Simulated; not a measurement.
# The cost of calculations on Li2H3

Li2H3 has 5 atoms, and is taken here as neutral and with spin multiplicity 2. A run at the CCSD(T)/def2-TZVPP level (80 basis functions) needed 1.3 s, on 4 threads of an Arm Neoverse V1, building on an earlier run. Every run below took under ten seconds.

Neighbour distances: Li–Li 2.34 Å, Li–H 1.69 to 1.84 Å. Single points, computed with an electronic-structure code. Settings: unrestricted; no search from other starts; started from an earlier run. Each run used 4 threads of an Arm Neoverse V1.
- PBE-D4 (def2-TZVP, 46 functions; also forces): 0.50 s; energy −16.70552 hartree, dipole 1.53 D
- r²SCAN-D4 (def2-TZVP, 46 functions): 0.80 s; energy −16.74820 hartree
- CAM-B3LYP-D4 (def2-TZVP, 46 functions): 0.45 s; energy −16.73480 hartree
- HSE06-D4 (def2-TZVP, 46 functions): 0.45 s; energy −16.71287 hartree
- PBE0-D4 (def2-TZVP, 46 functions): 0.40 s; energy −16.71576 hartree
- CCSD(T) (def2-TZVPP, 80 functions; no frozen orbitals): 1.3 s; energy −16.71939 hartree, correlation energy −0.16200 hartree

No ratio to PBE-D4/def2-TZVP is drawn for the higher levels, since the runs differ in settings.

The CCSD(T)/def2-TZVPP run was launched with `dft run in.yaml --threads 4 --pin off --events-out ev --progress --plain --max-ram 3916MiB`.

Each time is the wall time of a single run on a shared host, where other jobs can slow it. The program was a development build of December 2026, and later builds may differ in speed. The results hold for the settings shown, and need not be converged.
